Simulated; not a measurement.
# ZrOs2 at 2 levels of theory: results, times and hardware

The system is a crystal of composition ZrOs2. A run at the r²SCAN level (6 atoms, 8×8×8 k mesh) finished in 17 s, on 1 thread of an Intel Xeon at 2.7 GHz. Every run below took under five minutes.

Cell: 6 atoms, space group Fd-3m, edges of 5.244 Å, angles of 60°, 17.00 Å³ per atom. Single points with forces and stress, run with an electronic-structure code. Settings: an 8×8×8 k mesh; no spin polarisation. Each run used 1 thread of an Intel Xeon at 2.7 GHz.
- PBE (plane waves to 420 eV with PAW; also bands on a path, DOS, Bader charges, populations and fields on a grid): 73 s; no gap, pressure 0.0 GPa
- r²SCAN (plane waves to 500 eV with PAW): 17 s; no gap, pressure −3.6 GPa

No ratio is drawn from the two times, since the runs differ in settings.

The r²SCAN run was launched with `dft run input.yaml --threads 1 --pin off --max-ram 2560MiB --backend cpu --events-out ev --progress --plain --runs-dir out`.

Each time is the wall time of a single run on a shared host, where other jobs can slow it. The program was a development build of December 2026, and later builds may differ in speed. Results belong to these settings; their convergence is not shown here.
